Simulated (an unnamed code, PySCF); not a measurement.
# What PBE and CCSD cost for InH2SeCl

InH2SeCl (SMILES [Cl][InH][SeH]) has 5 atoms, and is taken here as neutral and with spin multiplicity 1. A run at the CCSD/def2-SVPD level (116 basis functions) needed 47 s in the unnamed code, on 1 thread of an Arm Neoverse V2.

Neighbour distances: In–Se 2.48 Å, In–Cl 2.33 Å, In–H 1.70 Å, Se–H 1.47 Å. Single points, run with the unnamed code. Settings: def2-SVPD (116 functions); core potential. Each one ran with 1 thread of an Arm Neoverse V2.

| Method | Energy (hartree) | Correlation energy (hartree) | HOMO–LUMO gap (eV) | Wall time | Notes |
| --- | --- | --- | --- | --- | --- |
| PBE | −3052.18273 | – | 3.98 | 11 s |  |
| revPBE | −3052.50067 | – | 4.04 | 11 s |  |
| r²SCAN | −3052.77327 | – | 4.49 | 25 s |  |
| HF | −3049.37039 | – | 10.79 | 6.6 s |  |
| PBE0 | −3052.30028 | – | 5.77 | 16 s |  |
| MP2 | −3049.84873 | −0.47834 | – | 8.1 s | 18 frozen orbitals |
| CCSD | −3049.87619 | −0.50580 | – | 47 s | 18 frozen orbitals |

On like hardware and at like settings, r²SCAN took about 2.2 times as long as PBE, PBE0 about 1.5 times and MP2 about 0.73 times. A ratio under one can come from fewer iterations or a quieter host. No ratio to PBE is drawn for CCSD, since the runs differ in settings. MP2 gives 95 % of the correlation energy of CCSD.

The geometry is the same as above. Single points, computed with PySCF 2.14.0. Settings: def2-SVP (86 functions); core potential. Each one ran with 1 thread of an Intel Xeon at 2.7 GHz.

| Method | Energy (hartree) | Correlation energy (hartree) | HOMO–LUMO gap (eV) | Dipole (D) | Notes |
| --- | --- | --- | --- | --- | --- |
| HF | −3049.35879 | – | 10.90 | 3.17 | also forces |
| PBE0 | −3052.28875 | – | 5.81 | 2.90 | also forces |
| MP2 | −3049.81073 | −0.45194 | – | – | 18 frozen orbitals; also forces |
| CCSD | −3049.83840 | −0.47962 | – | – | 18 frozen orbitals |

MP2 gives 94 % of the correlation energy of CCSD.

The CCSD/def2-SVPD run was launched with `dft run in.yaml --threads 1 --pin off --max-ram 2610MiB --events-out events.jsonl --progress --plain --runs-dir runs`.

Each time is the wall time of a single run on a shared host, where other jobs can slow it. The unnamed code was a development build of December 2026, and later builds may differ in speed. Unless noted, its times include a search for a lower state from other starts. The results hold for the settings shown, and need not be converged.
